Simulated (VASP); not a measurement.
# How long does r²SCAN take for NaTiF3?

The system is a crystal of composition NaTiF3. A run at the r²SCAN level (5 atoms, 8×8×8 k mesh) took 5.8 min in VASP, with 1 MPI rank on an Intel Xeon Platinum 8488C (Sapphire Rapids). Every run below took under ten minutes.

Cell: 5 atoms, space group Pm-3m, edges of 4.158 Å, angles of 90°, 14.38 Å³ per atom. Single points, run with VASP 6.6.1. Hardware for each run: 1 MPI rank on an Intel Xeon Platinum 8488C (Sapphire Rapids).

| Method | Basis | k mesh | Gap (eV) | Pressure (GPa) | Net moment (μB) | Wall time | Notes |
| --- | --- | --- | --- | --- | --- | --- | --- |
| PBE+U | PAW (F, Na_pv, Ti_sv), 600 eV | 8×8×8 | none | 4.8 | 1.92 | 2.5 min | U = 7 eV on Ti; spin-polarised; also populations |
| PBEsol | PAW (F, Na_pv, Ti_sv), 600 eV | 6×6×6 | none | −4.5 | – | 40 s | no spin polarisation; also fields on a grid |
| r²SCAN | PAW (F, Na_pv, Ti_sv), 660 eV | 8×8×8 | none | −2.1 | 1.91 | 5.8 min | spin-polarised; also populations |

No ratio to PBE+U is drawn for r²SCAN, since the runs differ in settings. The time of r²SCAN includes a first step with PBE, which took 89 s.

Each step of the r²SCAN run was launched with `mpirun -np 1 vasp_std > vasp.out`.

Times are wall-clock times, each measured once on a shared host, where other jobs can slow it. The results hold for the settings shown, and need not be converged.
